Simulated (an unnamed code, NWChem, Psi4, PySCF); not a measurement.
GeH2SO at 14 levels of theory: results, times and hardware

GeH2SO (SMILES [OH][Ge][SH]) has 5 atoms, and is taken here as neutral and with spin multiplicity 1. A run at the CCSD(T)/def2-SVPD level (104 basis functions) finished in 41 s in the unnamed code, on 1 thread of an Arm Neoverse V2.

Neighbour distances: Ge–S 2.26 Å, Ge–O 1.78 Å, S–H 1.34 Å, O–H 0.96 Å. Single points, computed with the unnamed code. Settings: def2-SVPD (104 functions). Each one ran with 1 thread of an Arm Neoverse V2.

Method   Energy (hartree)  Correlation energy (hartree)  HOMO–LUMO gap (eV)  Wall time  Notes
PBE      −2550.68466       –                             3.60                8.1 s
revPBE   −2550.99280       –                             3.63                8.4 s
r²SCAN   −2551.17481       –                             3.92                18 s
HF       −2548.53908       –                             10.63               4.2 s
B3LYP    −2551.30968       –                             4.98                9.9 s
PBE0     −2550.76298       –                             5.37                9.6 s
ωB97M-V  −2551.08962       –                             9.37                74 s
B2PLYP   −2550.67233       –                             –                   16 s       15 frozen orbitals
MP2      −2549.09740       −0.55832                      –                   5.4 s      15 frozen orbitals
CCSD(T)  −2549.13402       −0.59493                      –                   41 s       15 frozen orbitals

At the same numerical settings on the same kind of machine, ωB97M-V took about 9.2 times as long as PBE, B2PLYP about 1.9 times and MP2 about 0.67 times. A ratio under one can come from fewer iterations or a quieter host. No ratio to PBE is drawn for CCSD(T), since the runs differ in settings. MP2 gives 94 % of the correlation energy of CCSD(T).

The geometry is the same as above. Single points, run with PySCF 2.14.0. Each run used 1 thread of an Intel Xeon at 2.7 GHz.

Method  Basis                      Energy (hartree)  HOMO–LUMO gap (eV)  Dipole (D)  Notes
BLYP    def2-TZVP (128 functions)  −2551.77678       3.55                0.86        also forces
TPSS    cc-pVDZ (69 functions)     −2551.64936       3.75                0.63        also forces
HF      def2-SVP (74 functions)    −2548.52081       10.71               1.11        also forces
PBE0    def2-SVP (74 functions)    −2550.74338       5.41                0.91        also forces
B2PLYP  def2-SVP (74 functions)    −2550.64223       –                   –           15 frozen orbitals

The geometry is the same as above. Single points, run with Psi4 1.11. Settings: def2-SVPD (104 functions).

Method   Energy (hartree)  Correlation energy (hartree)  HOMO–LUMO gap (eV)  Dipole (D)  Hardware                                               Notes
HF       −2548.53908       –                             10.63               1.06        1 thread, AMD EPYC 9R45 (Zen 5)                        also forces
ωB97M-V  −2551.08961       –                             9.37                0.96        1 thread, Intel Xeon Platinum 8259CL (Cascade Lake)
B2PLYP   −2550.67235       –                             –                   –           1 thread, Intel Xeon Platinum 8259CL (Cascade Lake)    15 frozen orbitals; density fitting for correlation
MP2      −2549.09740       −0.55832                      –                   –           1 thread, AMD EPYC 9R45 (Zen 5)                        15 frozen orbitals
CCSD     −2549.11396       −0.57488                      –                   –           1 thread, Intel Xeon Platinum 8488C (Sapphire Rapids)  15 frozen orbitals

No ratio to HF is drawn for the higher levels, since the runs differ in hardware or settings. MP2 gives 97 % of the correlation energy of CCSD.

The geometry is the same as above. Single points, computed with NWChem 7.3.0.

Method      Basis                   Energy (hartree)  Correlation energy (hartree)  Dipole (D)  Hardware                                              Notes
revPBE      pcseg-1 (69 functions)  −2551.16110       –                             0.86        1 thread, AMD EPYC 9B45 (Zen 5)
TPSS        def2-SVP                −2551.23302       –                             –           1 thread, Intel Xeon Platinum 8375C (Ice Lake)
PBE0-D3(0)  pcseg-1 (69 functions)  −2550.91811       –                             1.03        1 thread, Intel Xeon Platinum 8559C (Emerald Rapids)
MP2         6-31G* (68 functions)   −2549.19030       −0.53813                      –           1 thread, Intel Xeon Platinum 8559C (Emerald Rapids)  15 frozen orbitals
CCSD(T)     3-21G (48 functions)    −2536.80822       −0.24609                      –           1 thread, AMD EPYC 9B45 (Zen 5)                       15 frozen orbitals

No ratio to revPBE/pcseg-1 is drawn for the higher levels, since the runs differ in hardware or settings.

The CCSD(T)/def2-SVPD run was launched with:
    dft run molecule.yaml --threads 1 --pin off --max-ram 2610MiB --events-out events.jsonl --progress --plain --runs-dir runs

Each time is the wall time of a single run on a host shared with other jobs, which makes it rough. The times of the unnamed code are those of a development build of December 2026. Unless noted, its times include a search for a lower state from other starts. Results belong to these settings; their convergence is not shown here.
